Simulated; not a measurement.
# CH8Al2Si at 2 levels of theory: results, times and hardware

CH8Al2Si has 12 atoms, and is taken here as neutral and with spin multiplicity 1. A run at the r²SCAN-D4/def2-SVP level (108 basis functions) needed 1.2 s, on 2 threads of an Intel Xeon 6975P-C (Granite Rapids). Every run below took under ten seconds.

Neighbour distances include: Al–Al 2.69 Å, Al–C 1.90 to 1.99 Å, Si–H 1.46 to 1.50 Å, Al–H 1.57 to 1.59 Å. No bond of normal length joins CH4Al2 and SiH4, which come within 2.67 Å. Single points, run with an electronic-structure code. Hardware for each run: 2 threads of an Intel Xeon 6975P-C (Granite Rapids).

| Method | Basis | Energy (hartree) | HOMO–LUMO gap (eV) | Wall time | Notes |
| --- | --- | --- | --- | --- | --- |
| r²SCAN-D4 | def2-SVP (108 functions) | −816.74794 | 3.26 | 1.2 s | no search from other starts |
| HF | STO-3G (40 functions) | −805.48581 | – | 0.16 s |  |

No ratio is drawn from the two times, since the runs differ in settings.

The r²SCAN-D4/def2-SVP run was launched with `dft run input.yaml --threads 2 --pin off --max-ram 4350MiB --events-out events.jsonl --progress --plain --runs-dir runs`.

Each time is the wall time of a single run on a host shared with other jobs, which makes it rough. The program was a development build of December 2026, and later builds may differ in speed. Unless noted, its times include a search for a lower state from other starts. The results hold for the settings shown, and need not be converged.
